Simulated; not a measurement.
# The cost of calculations on InHSF2

InHSF2 has 5 atoms, and is taken here with a charge of −1 and with spin multiplicity 2. A run at the BCCD(T)/def2-mTZVPP level (116 basis functions) finished in 44 s, on 4 threads of an Arm Neoverse V2. Every run below took under a minute.

Neighbour distances: In–S 2.34 Å, In–F 1.93 Å, S–H 1.35 Å. Single point, computed with an electronic-structure code. Settings: def2-mTZVPP (116 functions); unrestricted; core potential. BCCD(T) (16 frozen orbitals) took 44 s on 4 threads of an Arm Neoverse V2. Result: energy −787.07266 hartree, correlation energy −0.69517 hartree.

Another geometry was used too. Neighbour distances: In–S 2.37 Å, In–F 1.94 to 1.95 Å, S–H 1.35 Å. Single point, computed with an electronic-structure code. Settings: def2-TZVPD (191 functions); unrestricted; no search from other starts; core potential. PBE0 took 6.6 s on 2 threads of an Intel Xeon Platinum 8488C (Sapphire Rapids). Result: energy −788.52514 hartree.

The BCCD(T)/def2-mTZVPP run was launched with `dft run in.yaml --threads 4 --pin off --events-out ev --progress --plain --max-ram 10444MiB`.

Times are wall-clock times, each measured once on a shared host, where other jobs can slow it. The times of the program are those of a development build of December 2026. Unless noted, its times include a search for a lower state from other starts. Results belong to these settings; their convergence is not shown here.
